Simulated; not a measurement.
How long does r²SCAN take for Si3H3Br?

Si3H3Br (SMILES [Si]=[Si]([SiH3])Br) has 7 atoms, and is taken here as neutral and with spin multiplicity 3, which need not be its ground state. A run at the r²SCAN-D4/def2-SVP level (101 basis functions) needed 15 s, on 1 thread of an AMD EPYC (Zen 3). Every run below took under a minute.

Neighbour distances: Si–Br 2.48 Å, Si–Si 2.22 to 2.33 Å, Si–H 1.47 to 1.48 Å. Single points, computed with an electronic-structure code. Settings: unrestricted. Hardware for each run: 1 thread of an AMD EPYC (Zen 3).

Method     Basis                     Energy (hartree)  Wall time  Notes
r²SCAN-D4  def2-SVP (101 functions)  −3443.69827       15 s       no search from other starts
HF         STO-3G (48 functions)     −3403.13804       9.9 s

No cost ratio is given, since the runs differ in settings.

The r²SCAN-D4/def2-SVP run was launched with:
    dft run input.yaml --threads 1 --pin off --max-ram 2610MiB --events-out events.jsonl --progress --plain --runs-dir runs

Times are wall-clock times, each measured once on a host shared with other jobs, which makes it rough. The program was a development build of December 2026, and later builds may differ in speed. Unless noted, its times include a search for a lower state from other starts. Results belong to these settings; their convergence is not shown here.
